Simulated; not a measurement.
# What PBE and r²SCAN cost for ZrPbO3

The system is a crystal of composition ZrPbO3. A relaxation of cell and atoms at the r²SCAN level (20 atoms, 6×4×4 k mesh) needed 8.0 min, on 4 threads of a virtual AMD Turin (Zen 5).

Starting cell: 20 atoms, space group Pm, edges of 4.295, 8.429 and 8.444 Å, angles of 90°, 90.5° and 90°, 15.29 Å³ per atom. Relaxations of cell and atoms, run with an electronic-structure code. Settings: a 6×4×4 k mesh; no spin polarisation.
- PBE-D3(BJ) (plane waves to 420 eV with PAW (an earlier set); also fields on a grid): 2.8 min on 8 threads of an Intel Xeon Platinum 8559C (Emerald Rapids); relaxed volume 14.52 Å³/atom, gap 2.59 eV
- PBEsol (plane waves to 420 eV with PAW (an earlier set); also fields on a grid): 3.4 min on 8 threads of an Intel Xeon Platinum 8559C (Emerald Rapids); relaxed volume 14.32 Å³/atom, gap 2.52 eV
- r²SCAN (plane waves to 500 eV with PAW): 8.0 min on 4 threads of a virtual AMD Turin (Zen 5); relaxed volume 14.57 Å³/atom, gap 3.08 eV

No ratio to PBE-D3(BJ) is drawn for r²SCAN, since the runs differ in hardware and settings.

The r²SCAN run was launched with `dft run input.yaml --threads 4 --pin off --max-ram 10240MiB --backend cpu --events-out ev --progress --plain --runs-dir out`.

Each time is the wall time of a single run on a host shared with other jobs, which makes it rough. The program was a development build of December 2026, and later builds may differ in speed. Gaps are read on the k mesh, which can miss the band edges. The results hold for the settings shown, and need not be converged.
